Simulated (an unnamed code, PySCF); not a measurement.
# C5H12O at 13 levels of theory: results, times and hardware

C5H12O (SMILES CCCCOC) has 18 atoms, and is taken here as neutral and with spin multiplicity 1. A run at the CCSD(T)/def2-TZVPP level (354 basis functions) took 8.5 s in the unnamed code, on one NVIDIA H100 GPU and 2 threads of an AMD EPYC 7R13 (Zen 3).

Neighbour distances: C–O 1.40 Å, C–C 1.51 to 1.52 Å, C–H 1.09 to 1.10 Å. Single points, computed with the unnamed code. Each run used one NVIDIA H100 GPU and 2 threads of an AMD EPYC 7R13 (Zen 3).

| Method | Basis | Energy (hartree) | Correlation energy (hartree) | HOMO–LUMO gap (eV) | Dipole (D) | Wall time | Notes |
| --- | --- | --- | --- | --- | --- | --- | --- |
| LDA | def2-TZVPP (354 functions) | −270.64621 | – | 6.14 | – | 3.1 s |  |
| BLYP-D4 | def2-TZVPP (354 functions) | −272.96151 | – | 6.13 | – | 4.4 s |  |
| B97M-V | def2-TZVPP (354 functions) | −273.05560 | – | 6.87 | – | 5.5 s |  |
| r²SCAN-D4 | def2-TZVPP (354 functions) | −272.91080 | – | 7.26 | 1.04 | 4.5 s | also forces |
| HSE06-D4 | def2-TZVPP (354 functions) | −272.73896 | – | 7.81 | – | 4.1 s |  |
| PBE0-D4 | def2-TZVPP (354 functions) | −272.75591 | – | 8.59 | – | 4.7 s |  |
| r²SCAN0-D4 | def2-TZVPP (354 functions) | −272.88656 | – | 9.31 | – | 3.4 s |  |
| B2PLYP | def2-TZVPP (354 functions) | −272.82982 | – | – | – | 4.4 s | 6 frozen orbitals |
| MP2 | def2-QZVPP (702 functions) | −272.48766 | −1.19097 | – | – | 5.5 s | 6 frozen orbitals |
| RPA@PBE | def2-TZVPP (354 functions) | −273.08117 | −1.85763 | – | – | 4.7 s | 6 frozen orbitals |
| CCSD(T) | def2-TZVPP (354 functions) | −272.50648 | −1.22288 | – | – | 8.5 s | 6 frozen orbitals |

No ratio to LDA/def2-TZVPP is drawn for the higher levels, because of different settings or a GPU on a shared host.

Another geometry was used too. Neighbour distances: C–O 1.39 to 1.40 Å, C–C 1.51 to 1.52 Å, C–H 1.10 to 1.11 Å. NMR calculations, run with PySCF 2.14.0 (with in-house routines). Settings: pcSseg-1 (162 functions); density fitting. Each one ran with 1 thread of an Intel Xeon Platinum 8488C (Sapphire Rapids).

| Method | Mean C shielding (ppm) | Mean H shielding (ppm) | HOMO–LUMO gap (eV) |
| --- | --- | --- | --- |
| B97-D | 135.8 | 29.33 | 6.62 |
| B3LYP | 136.0 | 29.36 | 8.26 |

The CCSD(T)/def2-TZVPP run was launched with `dft run in.yaml --threads 2 --pin off --events-out ev --progress --plain --max-ram 22528MiB --backend cuda --devices 0, --max-vram 18GiB`.

Each time is the wall time of a single run on a host shared with other jobs, which makes it rough. Other jobs may have used the GPU too. The unnamed code was a development build of December 2026, and later builds may differ in speed. Unless noted, its times include a search for a lower state from other starts. The results hold for the settings shown, and need not be converged.
